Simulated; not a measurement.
# The cost of calculations on LiAlPN2H

LiAlPN2H has 6 atoms, and is taken here as neutral and with spin multiplicity 1. A run at the r²SCAN-D4/def2-SVP level (78 basis functions) took 1.2 s, on 2 threads of an Intel Xeon at 2.6 GHz (Ice Lake). Every run below took under ten seconds.

Neighbour distances include: Al–P 2.37 Å, P–N 1.60 to 1.67 Å, Al–N 1.86 Å, Li–P 2.51 Å. Single points, computed with an electronic-structure code. Each one ran with 2 threads of an Intel Xeon at 2.6 GHz (Ice Lake).
- r²SCAN-D4 (def2-SVP, 78 functions; no search from other starts): 1.2 s; energy −701.05456 hartree
- HF (STO-3G, 34 functions): 0.16 s; energy −691.31162 hartree

No ratio is drawn from the two times, since the runs differ in settings.

The r²SCAN-D4/def2-SVP run was launched with `dft run input.yaml --threads 2 --pin off --max-ram 4350MiB --events-out events.jsonl --progress --plain --runs-dir runs`.

Times are wall-clock times, each measured once on a host shared with other jobs, which makes it rough. The program was a development build of December 2026, and later builds may differ in speed. Unless noted, its times include a search for a lower state from other starts. Results belong to these settings; their convergence is not shown here.
